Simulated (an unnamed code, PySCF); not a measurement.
# C4H10FNSi at 4 levels of theory: results, times and hardware

C4H10FNSi (SMILES CN([SiH2]F)C1CC1) has 17 atoms, and is taken here as neutral and with spin multiplicity 1. A run at the CCSD(T)/def2-SVP level (152 basis functions) needed 66 s in the unnamed code, on 2 threads of an Intel Xeon at 2.7 GHz.

Neighbour distances include: Si–F 1.64 Å, Si–N 1.72 Å, C–N 1.44 to 1.45 Å, C–C 1.50 to 1.51 Å. Single points, run with the unnamed code. Each run used 2 threads of an Intel Xeon at 2.7 GHz.

| Method | Basis | Energy (hartree) | Correlation energy (hartree) | Wall time | Notes |
| --- | --- | --- | --- | --- | --- |
| MP2 | def2-TZVPP (368 functions) | −601.56297 | −1.26479 | 26 s | 11 frozen orbitals |
| CCSD(T) | def2-SVP (152 functions) | −600.94172 | −1.11048 | 66 s | 11 frozen orbitals |

No ratio is drawn from the two times, since the runs differ in settings.

Another geometry was used too. Neighbour distances include: Si–F 1.61 Å, Si–N 1.71 Å, C–N 1.42 to 1.45 Å, C–C 1.49 to 1.51 Å. NMR calculation with field gradients, run with PySCF 2.14.0 (with in-house routines). Settings: pcSseg-1 (176 functions); density fitting; PBE0. Result: mean C shielding 166.7 ppm, mean H shielding 29.51 ppm, HOMO–LUMO gap 6.95 eV.

Neighbour distances include: Si–F 1.61 Å, Si–N 1.71 Å, C–N 1.42 to 1.45 Å, C–C 1.49 to 1.51 Å. Single point, run with the unnamed code. Settings: def2-SVP (152 functions); no search from other starts. r²SCAN-D4 took 2.9 s on 2 threads of an Intel Xeon at 2.7 GHz. Result: energy −602.03982 hartree.

The CCSD(T)/def2-SVP run was launched with `dft run input.yaml --threads 2 --pin off --max-ram 5220MiB --events-out events.jsonl --progress --plain --runs-dir runs`.

Times are wall-clock times, each measured once on a shared host, where other jobs can slow it. The unnamed code was a development build of December 2026, and later builds may differ in speed. Unless noted, its times include a search for a lower state from other starts. The results hold for the settings shown, and need not be converged.
